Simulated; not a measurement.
# What HF and r²SCAN cost for CHBGaP

CHBGaP (SMILES B1[C-]2[Ga+][P]12) has 5 atoms, and is taken here as neutral and with spin multiplicity 1. A run at the r²SCAN-D4/def2-SVP level (83 basis functions) finished in 4.2 s, on 1 thread of an Intel Xeon at 2.5 GHz (Skylake/Cascade Lake). Every run below took under ten seconds.

Neighbour distances include: Ga–P 2.74 Å, Ga–C 2.12 Å, C–P 1.79 Å, B–P 1.83 Å. Single points, computed with an electronic-structure code. Each run used 1 thread of an Intel Xeon at 2.5 GHz (Skylake/Cascade Lake).

| Method | Basis | Energy (hartree) | Wall time | Notes |
| --- | --- | --- | --- | --- |
| r²SCAN-D4 | def2-SVP (83 functions) | −2329.22795 | 4.2 s | no search from other starts |
| HF | STO-3G (38 functions) | −2300.01041 | 5.1 s |  |

No ratio is drawn from the two times, since the runs differ in settings. A busy host probably lengthened the run of HF/STO-3G.

The r²SCAN-D4/def2-SVP run was launched with `dft run input.yaml --threads 1 --pin off --max-ram 2610MiB --events-out events.jsonl --progress --plain --runs-dir runs`.

Each time is the wall time of a single run on a shared host, where other jobs can slow it. The program was a development build of December 2026, and later builds may differ in speed. Unless noted, its times include a search for a lower state from other starts. Results belong to these settings; their convergence is not shown here.
